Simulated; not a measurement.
How long does CCSD(T) take for C5H5F3?

C5H5F3 (SMILES FC1=CC(F)(F)CC1) has 13 atoms, and is taken here as neutral and with spin multiplicity 1. A run at the CCSD(T)/def2-SVP level (137 basis functions) needed 32 s, on 4 threads of an Arm Neoverse V1. Every run below took under a minute.

Neighbour distances: C–F 1.32 to 1.37 Å, C–C 1.32 to 1.53 Å, C–H 1.08 to 1.09 Å. Single points, computed with an electronic-structure code. Hardware for each run: 4 threads of an Arm Neoverse V1.

Method     Basis                       Energy (hartree)  Correlation energy (hartree)  HOMO–LUMO gap (eV)  Dipole (D)  Wall time  Notes
LDA        def2-TZVPP (318 functions)  −489.59495        –                             5.53                –           2.1 s
BLYP-D4    def2-TZVPP (318 functions)  −493.17449        –                             5.56                –           3.6 s
B97M-V     def2-TZVPP (318 functions)  −493.16579        –                             6.19                –           15 s
r²SCAN-D4  def2-TZVPP (318 functions)  −493.03210        –                             6.06                2.25        7.5 s      also forces
BHLYP-D4   def2-TZVPP (318 functions)  −493.04596        –                             10.15               –           5.5 s
HSE06-D4   def2-TZVPP (318 functions)  −492.73652        –                             7.10                –           5.5 s
PBE0-D4    def2-TZVPP (318 functions)  −492.76002        –                             7.89                –           5.0 s
B2PLYP     def2-TZVPP (318 functions)  −492.93076        –                             –                   –           11 s       8 frozen orbitals
MP2        def2-TZVPP (318 functions)  −492.30003        −1.54107                      –                   –           8.0 s      8 frozen orbitals
RPA@PBE    def2-TZVPP (318 functions)  −493.05451        −2.38634                      –                   –           11 s       8 frozen orbitals
CCSD(T)    def2-SVP (137 functions)    −491.45633        −1.28811                      –                   –           32 s       8 frozen orbitals

At the same numerical settings on the same kind of machine, B2PLYP/def2-TZVPP took about 5.2 times as long as LDA/def2-TZVPP, MP2/def2-TZVPP about 3.8 times and RPA@PBE/def2-TZVPP about 5.0 times. No ratio to LDA/def2-TZVPP is drawn for r²SCAN-D4/def2-TZVPP or CCSD(T)/def2-SVP, since the runs differ in settings.

The CCSD(T)/def2-SVP run was launched with:
    dft run in.yaml --threads 4 --pin off --events-out ev --progress --plain --max-ram 11315MiB

Times are wall-clock times, each measured once on a shared host, where other jobs can slow it. The times of the program are those of a development build of December 2026. Unless noted, its times include a search for a lower state from other starts. The results hold for the settings shown, and need not be converged.
